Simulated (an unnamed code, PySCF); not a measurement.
# C7H8: results and run times by method

C7H8 (SMILES C1=CC=CCC=C1) has 15 atoms, and is taken here as neutral and with spin multiplicity 1. A run at the CCSD(T)/def2-TZVPP level (329 basis functions) took 10 s in the unnamed code, on one NVIDIA H100 GPU and 2 threads of an AMD EPYC 7R13 (Zen 3). Every run below took under five minutes.

Neighbour distances: C–C 1.34 to 1.50 Å, C–H 1.09 to 1.10 Å. Single points, computed with the unnamed code. Hardware for each run: one NVIDIA H100 GPU and 2 threads of an AMD EPYC 7R13 (Zen 3).

| Method | Basis | Energy (hartree) | Correlation energy (hartree) | HOMO–LUMO gap (eV) | Dipole (D) | Wall time | Notes |
| --- | --- | --- | --- | --- | --- | --- | --- |
| LDA | def2-TZVPP (329 functions) | −269.07936 | – | 3.57 | – | 8.0 s |  |
| BLYP-D4 | def2-TZVPP (329 functions) | −271.51244 | – | 3.60 | – | 7.5 s |  |
| B97M-V | def2-TZVPP (329 functions) | −271.62473 | – | 3.96 | – | 6.5 s |  |
| r²SCAN-D4 | def2-TZVPP (329 functions) | −271.44653 | – | 3.89 | 0.36 | 6.5 s | also forces |
| CAM-B3LYP-D4 | def2-TZVPP (329 functions) | −271.46015 | – | 7.75 | – | 6.0 s |  |
| HSE06-D4 | def2-TZVPP (329 functions) | −271.26972 | – | 4.69 | – | 6.0 s |  |
| PBE0-D4 | def2-TZVPP (329 functions) | −271.28663 | – | 5.46 | – | 6.5 s |  |
| B2PLYP | def2-TZVPP (329 functions) | −271.35956 | – | – | – | 3.9 s | 7 frozen orbitals |
| MP2 | def2-QZVPP (639 functions) | −270.98575 | −1.19519 | – | – | 7.5 s | 7 frozen orbitals |
| RPA@PBE | def2-TZVPP (329 functions) | −271.53392 | −1.81829 | – | – | 4.7 s | 7 frozen orbitals |
| CCSD(T) | def2-TZVPP (329 functions) | −271.00210 | −1.22312 | – | – | 10 s | 7 frozen orbitals |

No ratio to LDA/def2-TZVPP is drawn for the higher levels, because of different settings or a GPU on a shared host.

Another geometry was used too. Neighbour distances: C–C 1.34 to 1.50 Å, C–H 1.08 to 1.09 Å. Single points, run with PySCF 2.14.0. Settings: 6-31G* (114 functions). Each one ran with 1 thread of an Intel Xeon at 2.7 GHz.

| Method | Energy (hartree) | HOMO–LUMO gap (eV) | Dipole (D) | Notes |
| --- | --- | --- | --- | --- |
| r²SCAN | −271.32895 | 4.21 | 0.35 |  |
| PBE0 | −271.17092 | 5.83 | 0.33 |  |
| B2PLYP | −271.17630 | – | – | 7 frozen orbitals |

The CCSD(T)/def2-TZVPP run was launched with `dft run in.yaml --threads 2 --pin off --events-out ev --progress --plain --max-ram 32768MiB --backend cuda --devices 0, --max-vram 18GiB`.

Times are wall-clock times, each measured once on a shared host, where other jobs can slow it. Other jobs may have used the GPU too. The unnamed code was a development build of December 2026, and later builds may differ in speed. Unless noted, its times include a search for a lower state from other starts. The results hold for the settings shown, and need not be converged.
